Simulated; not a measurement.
Timings for CH2AlF2Li: r²SCAN, CCSD(T) and more

CH2AlF2Li has 7 atoms, and is taken here as neutral and with spin multiplicity 1. A run at the CCSD(T)/def2-TZVP level (156 basis functions) finished in 27 s, on 2 threads of an Arm Neoverse V2. Every run below took under a minute.

Neighbour distances include: Al–F 1.69 Å, Al–C 2.08 Å, Li–Al 2.56 Å, C–F 1.49 Å. Single points, run with an electronic-structure code. Each run used 2 threads of an Arm Neoverse V2.

Method   Basis                       Energy (hartree)  Correlation energy (hartree)  HOMO–LUMO gap (eV)  Dipole (D)  Wall time  Notes
PBE0     def2-TZVPD (195 functions)  −488.74869        –                             3.88                5.74        4.2 s      also forces
CCSD(T)  def2-TZVP (156 functions)   −488.27680        −0.82686                      –                   –           27 s       8 frozen orbitals

No cost ratio is given, since the runs differ in settings.

Another geometry was used too. Neighbour distances include: Al–F 1.67 Å, Al–C 2.11 Å, Li–Al 2.48 Å, C–F 1.46 Å. Single point, computed with an electronic-structure code. Settings: def2-SVP (79 functions); no search from other starts. r²SCAN-D4 took 1.2 s on 2 threads of an Arm Neoverse V2. Result: energy −488.58957 hartree.

The CCSD(T)/def2-TZVP run was launched with:
    dft run input.yaml --threads 2 --pin off --max-ram 4350MiB --events-out events.jsonl --progress --plain --runs-dir runs

Each time is the wall time of a single run on a host shared with other jobs, which makes it rough. The program was a development build of December 2026, and later builds may differ in speed. Unless noted, its times include a search for a lower state from other starts. The results hold for the settings shown, and need not be converged.
